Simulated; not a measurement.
# Cd31Te33: results and run times by method

The system is a supercell of composition Cd31Te33. A run at the HSE06 level (64 atoms, 1×1×1 shifted k mesh) took 95 s, on one NVIDIA H100 GPU and 11 threads of an AMD EPYC 7R13 (Zen 3). Every run below took under five minutes.

Cell: 64 atoms, edges of 12.979 Å, angles of 90°, 34.16 Å³ per atom. Single point with forces, populations and analysis of states, computed with an electronic-structure code. Settings: plane waves to 420 eV with PAW; a 1×1×1 shifted k mesh; no spin polarisation; symmetry off. HSE06 took 95 s on one NVIDIA H100 GPU and 11 threads of an AMD EPYC 7R13 (Zen 3). Result: gap 1.81 eV, largest force 0.139 eV/Å.

Starting cell: 64 atoms, edges of 12.979 Å, angles of 90°, 34.16 Å³ per atom. Its atoms' positions may differ from those above. Relaxation of the atoms, run with an electronic-structure code. Further output: populations and fields on a grid. Settings: plane waves to 420 eV with PAW; a 1×1×1 shifted k mesh; no spin polarisation; symmetry off. PBEsol took 35 s on one NVIDIA H100 GPU and 11 threads of an AMD EPYC 7R13 (Zen 3). Result: gap 1.11 eV.

The HSE06 run was launched with `dft run in.yaml --threads 11 --pin off --max-ram 161500MiB --runs-dir r --events-out ev --progress --plain --backend cuda --devices 0, --max-vram 75GiB`.

Each time is the wall time of a single run on a shared host, where other jobs can slow it. Other jobs may have used the GPU too. The program was a development build of December 2026, and later builds may differ in speed. Gaps lie between the cell's highest filled and lowest empty level on the k mesh. The results hold for the settings shown, and need not be converged.
